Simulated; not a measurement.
# What PBE and CCSD(T) cost for C14H10IN3

C14H10IN3 (SMILES N#C[N-]C#N.c1ccc([I+]c2ccccc2)cc1) has 28 atoms, and is taken here as neutral and with spin multiplicity 1. A run at the CCSD(T)/def2-SVP level (314 basis functions) finished in 41 s, on one NVIDIA H100 GPU and 2 threads of an AMD EPYC 7R13 (Zen 3), building on an earlier run. Every run below took under a minute.

Neighbour distances: C–I 2.15 Å, C–N 1.19 to 1.30 Å, C–C 1.40 Å, C–H 1.10 Å. No bond of normal length joins C2N3 and C12H10I, which come within 2.47 Å. Single points, computed with an electronic-structure code. Settings: core potential. Each run used one NVIDIA H100 GPU and 2 threads of an AMD EPYC 7R13 (Zen 3).

| Method | Basis | Energy (hartree) | Correlation energy (hartree) | HOMO–LUMO gap (eV) | Dipole (D) | Wall time | Notes |
| --- | --- | --- | --- | --- | --- | --- | --- |
| LDA | def2-TZVP (637 functions) | −994.91965 | – | 1.21 | – | 8.0 s | no search from other starts; density fitting; started from an earlier run |
| PBE-D4 | def2-TZVP (637 functions) | −1000.74441 | – | 1.16 | – | 6.0 s | no search from other starts; density fitting; started from an earlier run |
| r²SCAN-D4 | def2-TZVP (637 functions) | −1001.31261 | – | 1.46 | 5.96 | 6.5 s | no search from other starts; density fitting; started from an earlier run; also forces |
| HF | def2-mTZVP (389 functions) | −995.88562 | – | – | 6.92 | 19 s | also forces |
| PBE0-D4 | def2-TZVP (637 functions) | −1000.78217 | – | 3.03 | – | 4.7 s | no search from other starts; density fitting; started from an earlier run |
| B2PLYP | def2-TZVP (637 functions) | −1000.81551 | – | – | – | 9.5 s | 21 frozen orbitals; no search from other starts; density fitting; started from an earlier run |
| MP2 | def2-TZVP (637 functions) | −999.32589 | −3.28265 | – | – | 12 s | 21 frozen orbitals; no search from other starts; started from an earlier run |
| RPA@PBE | def2-TZVP (637 functions) | −1000.76404 | −4.90340 | – | – | 15 s | 21 frozen orbitals; no search from other starts; started from an earlier run |
| CCSD(T) | def2-SVP (314 functions) | −997.86924 | −2.61580 | – | – | 41 s | 21 frozen orbitals; no search from other starts; started from an earlier run |

No ratio to PBE-D4/def2-TZVP is drawn for the higher levels, because of different settings or a start from an earlier run.

The CCSD(T)/def2-SVP run was launched with `dft run in.yaml --threads 2 --pin off --events-out ev --progress --plain --max-ram 32768MiB --backend cuda --devices 0, --max-vram 18GiB`.

Each time is the wall time of a single run on a host shared with other jobs, which makes it rough. Other jobs may have used the GPU too. The program was a development build of December 2026, and later builds may differ in speed. Unless noted, its times include a search for a lower state from other starts. Results belong to these settings; their convergence is not shown here.
